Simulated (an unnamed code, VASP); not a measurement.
# SrSnTe3 at 2 levels of theory: results, times and hardware

The system is a crystal of composition SrSnTe3. A relaxation of cell and atoms at the r²SCAN+rVV10 level (10 atoms, 6×6×4 k mesh) finished in 5.1 min in the unnamed code, on 4 threads of an Arm Neoverse V2.

Starting cell: 10 atoms, space group P6_3/mmc, edges of 7.845, 7.845 and 6.136 Å, angles of 90°, 90° and 120°, 32.70 Å³ per atom. Relaxation of cell and atoms, computed with the unnamed code. Settings: plane waves to 500 eV with PAW; a 6×6×4 k mesh; no spin polarisation. r²SCAN+rVV10 took 5.1 min on 4 threads of an Arm Neoverse V2. Result: relaxed volume 34.51 Å³/atom, no gap.

The cell is the same as at the start above. Single point with forces and stress, run with VASP 6.6.1. Settings: plane waves to 500 eV with PAW (Sn_d, Sr_sv, Te); a 6×6×6 k mesh; no spin polarisation; PBEsol. Result: no gap, pressure 0.0 GPa, largest force 0.005 eV/Å.

The r²SCAN+rVV10 run was launched with `dft run input.yaml --threads 4 --pin off --max-ram 4608MiB --backend cpu --events-out ev --progress --plain --runs-dir out`.

Times are wall-clock times, each measured once on a host shared with other jobs, which makes it rough. The unnamed code was a development build of December 2026, and later builds may differ in speed. The results hold for the settings shown, and need not be converged.
